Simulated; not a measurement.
# The cost of calculations on LaH3O3

The system is a crystal of composition LaH3O3. A run at the r²SCAN level (14 atoms, 4×6×4 k mesh) took 87 s, on 1 thread of an Arm Neoverse V1. Every run below took under five minutes.

Cell: 14 atoms, space group Pm, edges of 6.617, 3.832 and 6.665 Å, angles of 90°, 119.3° and 90°, 10.52 Å³ per atom. Single points with forces, stress, populations and field gradients, run with an electronic-structure code. Settings: a 4×6×4 k mesh; no spin polarisation. Each run used 1 thread of an Arm Neoverse V1.

| Method | Basis | Gap (eV) | Pressure (GPa) | Largest force (eV/Å) | Wall time | Notes |
| --- | --- | --- | --- | --- | --- | --- |
| PBE | PAW, 420 eV | 3.79 | −0.3 | 0.237 | 46 s | also fields on a grid |
| r²SCAN | PAW, 500 eV | 4.32 | −2.7 | 0.598 | 87 s |  |

No cost ratio is given, since the runs differ in settings.

The r²SCAN run was launched with `dft run input.yaml --threads 1 --pin off --max-ram 2560MiB --backend cpu --events-out ev --progress --plain --runs-dir out`.

Each time is the wall time of a single run on a shared host, where other jobs can slow it. The times of the program are those of a development build of December 2026. Gaps are read on the k mesh, which can miss the band edges. The results hold for the settings shown, and need not be converged.
